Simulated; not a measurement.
# What r²SCAN and CCSD(T) cost for CH2Cl2F2Ge

CH2Cl2F2Ge (SMILES F[CH2][Ge]([F])([Cl])[Cl]) has 8 atoms, and is taken here as neutral and with spin multiplicity 1. A run at the CCSD(T)/def2-SVP level (120 basis functions) took 14 s, on 2 threads of an Intel Xeon 6975P-C (Granite Rapids). Every run below took under a minute.

Neighbour distances include: Ge–Cl 2.15 Å, Ge–F 1.74 Å, Ge–C 1.97 Å, C–F 1.37 Å. Single points, computed with an electronic-structure code. Each run used 2 threads of an Intel Xeon 6975P-C (Granite Rapids).
- MP2 (def2-TZVPP, 253 functions; 22 frozen orbitals): 8.1 s; energy −3233.81888 hartree, correlation energy −1.28532 hartree
- CCSD(T) (def2-SVP, 120 functions; 22 frozen orbitals): 14 s; energy −3232.69301 hartree, correlation energy −1.04456 hartree

No ratio is drawn from the two times, since the runs differ in settings.

Another geometry was used too. Neighbour distances include: Ge–Cl 2.10 Å, Ge–F 1.79 Å, Ge–C 2.04 Å, C–F 1.36 Å. Single point, run with an electronic-structure code. Settings: def2-SVP (120 functions); no search from other starts. r²SCAN-D4 took 1.7 s on 2 threads of an Intel Xeon 6975P-C (Granite Rapids). Result: energy −3235.60709 hartree, HOMO–LUMO gap 5.87 eV.

The CCSD(T)/def2-SVP run was launched with `dft run input.yaml --threads 2 --pin off --max-ram 4350MiB --events-out events.jsonl --progress --plain --runs-dir runs`.

Times are wall-clock times, each measured once on a host shared with other jobs, which makes it rough. The times of the program are those of a development build of December 2026. Unless noted, its times include a search for a lower state from other starts. Results belong to these settings; their convergence is not shown here.
